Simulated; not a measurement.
How long does HSE06 take for C5H7CuN2?

C5H7CuN2 has 15 atoms, and is taken here with a charge of +1 and with spin multiplicity 2. A run at the HSE06-D4/def2-TZVP level (304 basis functions) finished in 15 s, on one NVIDIA H100 GPU and 2 threads of an AMD EPYC 7R13 (Zen 3), building on an earlier run. Every run below took under a minute.

Neighbour distances include: Cu–N 1.83 to 1.92 Å, C–N 1.35 Å, C–C 1.39 to 1.40 Å, N–H 1.02 Å. Single points, computed with an electronic-structure code. Settings: def2-TZVP (304 functions); unrestricted; no search from other starts. Each one ran with one NVIDIA H100 GPU and 2 threads of an AMD EPYC 7R13 (Zen 3).

Method    Energy (hartree)  Wall time  Notes
PBE-D4    −1944.05525       14 s       started from an earlier run
HSE06-D4  −1944.04184       15 s       started from an earlier run
PBE0-D4   −1944.06173       13 s

No ratio to PBE-D4 is drawn for HSE06-D4 or PBE0-D4, because of different settings or a start from an earlier run. A busy host probably lengthened the runs of PBE-D4, HSE06-D4 and PBE0-D4.

The HSE06-D4 run was launched with:
    dft run in.yaml --threads 2 --pin off --events-out ev --progress --plain --max-ram 32768MiB --backend cuda --devices 0, --max-vram 18GiB

Times are wall-clock times, each measured once on a host shared with other jobs, which makes it rough. Other jobs may have used the GPU too. The times of the program are those of a development build of December 2026. The results hold for the settings shown, and need not be converged.
